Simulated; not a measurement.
# What LDA and RPA@PBE cost for Cu5H4

Cu5H4 has 9 atoms, and is taken here as neutral and with spin multiplicity 2. A run at the RPA@PBE/def2-TZVP level (249 basis functions) needed 33 s, on 4 threads of an Arm Neoverse V2, building on an earlier run. Every run below took under a minute.

Neighbour distances: Cu–Cu 2.35 to 2.83 Å, Cu–H 1.54 to 1.66 Å. Single points, run with an electronic-structure code. Settings: unrestricted; no search from other starts. Hardware for each run: 4 threads of an Arm Neoverse V2.

| Method | Basis | Energy (hartree) | Correlation energy (hartree) | Wall time | Notes |
| --- | --- | --- | --- | --- | --- |
| LDA | def2-TZVP (249 functions) | −8191.30721 | – | 6.0 s | started from an earlier run |
| revPBE-D4 | def2-TZVP (249 functions) | −8204.63699 | – | 11 s | started from an earlier run |
| r²SCAN-D4 | def2-TZVP (249 functions) | −8205.04664 | – | 29 s | started from an earlier run |
| HF | STO-3G (94 functions) | −8104.66098 | – | 36 s |  |
| PBE0-D4 | def2-TZVP (249 functions) | −8203.85351 | – | 23 s | started from an earlier run |
| r²SCANh-D4 | def2-TZVP (249 functions) | −8204.92216 | – | 34 s | started from an earlier run |
| MP2 | def2-TZVP (249 functions) | −8199.16611 | −2.22392 | 36 s | 45 frozen orbitals; started from an earlier run |
| RPA@PBE | def2-TZVP (249 functions) | −8199.54979 | −2.89437 | 33 s | 45 frozen orbitals; started from an earlier run |

No ratio to LDA/def2-TZVP is drawn for the higher levels, because of a start from an earlier run. ⟨S²⟩ of the unrestricted determinant reaches 6.80, against 0.75 for a pure spin state.

The RPA@PBE/def2-TZVP run was launched with `dft run in.yaml --threads 4 --pin off --events-out ev --progress --plain --max-ram 4787MiB`.

Each time is the wall time of a single run on a shared host, where other jobs can slow it. The program was a development build of December 2026, and later builds may differ in speed. The results hold for the settings shown, and need not be converged.
